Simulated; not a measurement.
# Timings for HgCdTe2: PBEsol and HSE06

The system is a periodic cell of composition HgCdTe2. A run at the HSE06 level (64 atoms, 1×1×1 shifted k mesh) needed 2.0 min, on one NVIDIA H100 GPU and 4 threads of an AMD EPYC 7R13 (Zen 3). Every run below took under five minutes.

Cell: 64 atoms, edges of 13.000 Å, angles of 90°, 34.33 Å³ per atom. Single point with forces, populations and analysis of states, run with an electronic-structure code. Settings: plane waves to 420 eV with PAW; a 1×1×1 shifted k mesh; no spin polarisation; symmetry off. HSE06 took 2.0 min on one NVIDIA H100 GPU and 4 threads of an AMD EPYC 7R13 (Zen 3). Result: gap 1.85 eV, largest force 0.057 eV/Å.

Starting cell: 64 atoms, space group P1, edges of 12.999 Å, angles of 90°, 34.32 Å³ per atom. Relaxation of the atoms and part of the cell, computed with an electronic-structure code. Further output: populations. Settings: plane waves to 420 eV with PAW; a 1×1×1 shifted k mesh; no spin polarisation; symmetry off. PBEsol took 14 s on one NVIDIA H100 GPU and 4 threads of an AMD EPYC 7R13 (Zen 3). Result: relaxed volume 34.33 Å³/atom, gap 1.10 eV.

The HSE06 run was launched with `dft run in.yaml --threads 4 --pin off --max-ram 42750MiB --runs-dir r --events-out ev --progress --plain --backend cuda --devices 0, --max-vram 37GiB`.

Each time is the wall time of a single run on a host shared with other jobs, which makes it rough. Other jobs may have used the GPU too. The program was a development build of December 2026, and later builds may differ in speed. Gaps are read on the k mesh, which can miss the band edges. The results hold for the settings shown, and need not be converged.
